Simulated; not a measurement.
# In14Ga2N16: results and run times by method

The system is an interface cell of composition In14Ga2N16. A run at the HSE06 level (32 atoms, 3×4×1 k mesh) took 16 s, on one NVIDIA GB200 GPU and 8 threads of an Arm Neoverse V2. Every run below took under a minute.

Cell: 32 atoms, edges of 5.186, 3.183 and 26.274 Å, angles of 90°. Single point with forces, populations and analysis of states, computed with an electronic-structure code. Settings: plane waves to 420 eV with PAW; a 3×4×1 k mesh; no spin polarisation. HSE06 took 16 s on one NVIDIA GB200 GPU and 8 threads of an Arm Neoverse V2. Result: gap 0.70 eV, largest force 0.109 eV/Å.

Another structure of this composition, at the start: 32 atoms, edges of 5.186, 3.183 and 25.808 Å, angles of 90°. Relaxation of the atoms and part of the cell, run with an electronic-structure code. Further output: populations. Settings: plane waves to 420 eV with PAW; a 4×6×1 k mesh; no spin polarisation. PBEsol took 8.9 s on one NVIDIA GB200 GPU and 8 threads of an Arm Neoverse V2. Result: gap 0.07 eV.

The HSE06 run was launched with `dft run in.yaml --threads 8 --pin off --max-ram 118750MiB --runs-dir r --events-out ev --progress --plain --backend cuda --devices 0, --max-vram 170GiB`.

Times are wall-clock times, each measured once on a shared host, where other jobs can slow it. Other jobs may have used the GPU too. The times of the program are those of a development build of December 2026. Gaps lie between the cell's highest filled and lowest empty level on the k mesh. The results hold for the settings shown, and need not be converged.
